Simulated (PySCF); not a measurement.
# C7H7NS at 2 levels of theory: results, times and hardware

C7H7NS (SMILES N#CCCC#CCC=S) has 16 atoms, and is taken here as neutral and with spin multiplicity 1. An NMR calculation at the PBE0/pcSseg-1 level (195 basis functions) finished in 22 s in PySCF, on 1 thread of an Arm Neoverse V2. Every run below took under a minute.

Neighbour distances: C–S 1.61 Å, C–N 1.14 Å, C–C 1.20 to 1.54 Å, C–H 1.09 to 1.10 Å. NMR calculations, run with PySCF 2.14.0 (with in-house routines). Settings: density fitting. Each run used 1 thread of an Arm Neoverse V2.

| Method | Basis | Mean C shielding (ppm) | Mean H shielding (ppm) | HOMO–LUMO gap (eV) | Wall time | Notes |
| --- | --- | --- | --- | --- | --- | --- |
| B3LYP | STO-3G (56 functions) | 165.8 | 29.31 | 3.96 | 6.2 s | also field gradients and a triplet excitation |
| PBE0 | pcSseg-1 (195 functions) | 94.8 | 27.51 | 4.29 | 22 s |  |

No cost ratio is given, since the runs differ in settings.

Each time is the wall time of a single run on a shared host, where other jobs can slow it. The results hold for the settings shown, and need not be converged.
